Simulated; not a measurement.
# Timings for InGaN2H5: r²SCAN, CCSD(T) and more

InGaN2H5 has 9 atoms, and is taken here with a charge of +1 and with spin multiplicity 1. A run at the CCSD(T)/def2-SVP level (111 basis functions) finished in 15 s, on 2 threads of an Intel Xeon Platinum 8259CL (Cascade Lake). Every run below took under a minute.

Neighbour distances: In–N 2.35 to 2.60 Å, Ga–N 1.73 Å, Ga–H 1.52 Å, N–H 1.02 Å. Single points, computed with an electronic-structure code. Settings: core potential. Each one ran with 2 threads of an Intel Xeon Platinum 8259CL (Cascade Lake).
- PBE0 (def2-TZVPD, 229 functions; also forces): 11 s; energy −2226.97510 hartree, HOMO–LUMO gap 4.67 eV
- MP2 (def2-TZVPP, 230 functions; 15 frozen orbitals): 8.1 s; energy −2225.07523 hartree, correlation energy −0.93170 hartree
- CCSD(T) (def2-SVP, 111 functions; 15 frozen orbitals): 15 s; energy −2224.43427 hartree, correlation energy −0.67819 hartree

No ratio to PBE0/def2-TZVPD is drawn for MP2/def2-TZVPP or CCSD(T)/def2-SVP, since the runs differ in settings.

Another geometry was used too. Neighbour distances: In–N 2.59 to 2.63 Å, Ga–N 1.78 Å, Ga–H 1.56 Å, N–H 1.02 to 1.03 Å. Single point, computed with an electronic-structure code. Settings: def2-SVP (111 functions); no search from other starts; core potential. r²SCAN-D4 took 2.0 s on 2 threads of an Intel Xeon Platinum 8259CL (Cascade Lake). Result: energy −2226.96409 hartree, HOMO–LUMO gap 3.93 eV.

The CCSD(T)/def2-SVP run was launched with `dft run input.yaml --threads 2 --pin off --max-ram 4350MiB --events-out events.jsonl --progress --plain --runs-dir runs`.

Times are wall-clock times, each measured once on a shared host, where other jobs can slow it. The times of the program are those of a development build of December 2026. Unless noted, its times include a search for a lower state from other starts. The results hold for the settings shown, and need not be converged.
